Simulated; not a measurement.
Cu3Cl6 at 3 levels of theory: results, times and hardware

Cu3Cl6 has 9 atoms, and is taken here with a charge of +1 and with spin multiplicity 3, which need not be its ground state. A run at the PBE0-D4/def2-TZVP level (357 basis functions) took 3.1 min, on 4 threads of an Arm Neoverse V1.

Neighbour distances: Cu–Cu 2.72 to 2.87 Å, Cu–Cl 2.12 to 2.85 Å. Single points, computed with an electronic-structure code. Settings: def2-TZVP (357 functions); unrestricted; no search from other starts. Each run used 4 threads of an Arm Neoverse V1.

Method   Energy (hartree)  Wall time  Notes
PBE-D4   −7680.95824       73 s       started from an earlier run
B97M-V   −7681.04675       2.6 min    started from an earlier run
PBE0-D4  −7681.11786       3.1 min

No ratio to PBE-D4 is drawn for B97M-V or PBE0-D4, because of different settings or a start from an earlier run. ⟨S²⟩ of the unrestricted determinant reaches 3.00, against 2.00 for a pure spin state.

The PBE0-D4 run was launched with:
    dft run in.yaml --threads 4 --pin off --events-out ev --progress --plain --max-ram 6963MiB

Each time is the wall time of a single run on a host shared with other jobs, which makes it rough. The program was a development build of December 2026, and later builds may differ in speed. The results hold for the settings shown, and need not be converged.
